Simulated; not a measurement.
# How long does CCSD(T) take for Al2NH4?

Al2NH4 has 7 atoms, and is taken here as neutral and with spin multiplicity 2. A run at the CCSD(T)/def2-TZVPP level (171 basis functions) took 59 s, on 2 threads of an Arm Neoverse V1. Every run below took under a minute.

Neighbour distances: Al–Al 2.39 Å, Al–N 2.01 Å, Al–H 1.59 Å, N–H 1.02 Å. Single points, computed with an electronic-structure code. Settings: def2-TZVPP (171 functions); unrestricted. Each run used 2 threads of an Arm Neoverse V1.

| Method | Energy (hartree) | Correlation energy (hartree) | Wall time | Notes |
| --- | --- | --- | --- | --- |
| PBE-D4 | −541.69140 | – | 3.0 s |  |
| r²SCAN-D4 | −541.94631 | – | 8.0 s |  |
| B3LYP-D4 | −542.08507 | – | 4.5 s |  |
| PBE0-D4 | −541.73913 | – | 4.5 s |  |
| ωB97M-V | −541.95950 | – | 17 s |  |
| CCSD(T) | −541.04221 | −0.41013 | 59 s | 11 frozen orbitals |

No ratio to PBE-D4 is drawn for the higher levels, because of different settings or searches for a lower state.

The CCSD(T) run was launched with `dft run in.yaml --threads 2 --pin off --events-out ev --progress --plain --max-ram 4352MiB`.

Each time is the wall time of a single run on a host shared with other jobs, which makes it rough. The program was a development build of December 2026, and later builds may differ in speed. Unless noted, its times include a search for a lower state from other starts. The results hold for the settings shown, and need not be converged.
